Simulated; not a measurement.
# How long does CCSD(T) take for CGeO?

CGeO has 3 atoms, and is taken here with a charge of +1 and with spin multiplicity 2. A run at the CCSD(T)/def2-TZVPP level (110 basis functions) took 24 s, on 1 thread of an Arm Neoverse V1. Every run below took under a minute.

Neighbour distances: C–O 1.14 Å. No bond of normal length joins CO and Ge, which come within 2.38 Å. Single points, computed with an electronic-structure code. Settings: unrestricted. Each run used 1 thread of an Arm Neoverse V1.

| Method | Basis | Energy (hartree) | Correlation energy (hartree) | Wall time | Notes |
| --- | --- | --- | --- | --- | --- |
| PBE0 | def2-TZVPD (131 functions) | −2189.61247 | – | 6.3 s | also forces |
| CCSD(T) | def2-TZVPP (110 functions) | −2188.39972 | −0.55409 | 24 s | 11 frozen orbitals |

No ratio is drawn from the two times, since the runs differ in settings.

The CCSD(T)/def2-TZVPP run was launched with `dft run input.yaml --threads 1 --pin off --max-ram 2610MiB --events-out events.jsonl --progress --plain --runs-dir runs`.

Times are wall-clock times, each measured once on a host shared with other jobs, which makes it rough. The times of the program are those of a development build of December 2026. Unless noted, its times include a search for a lower state from other starts. The results hold for the settings shown, and need not be converged.
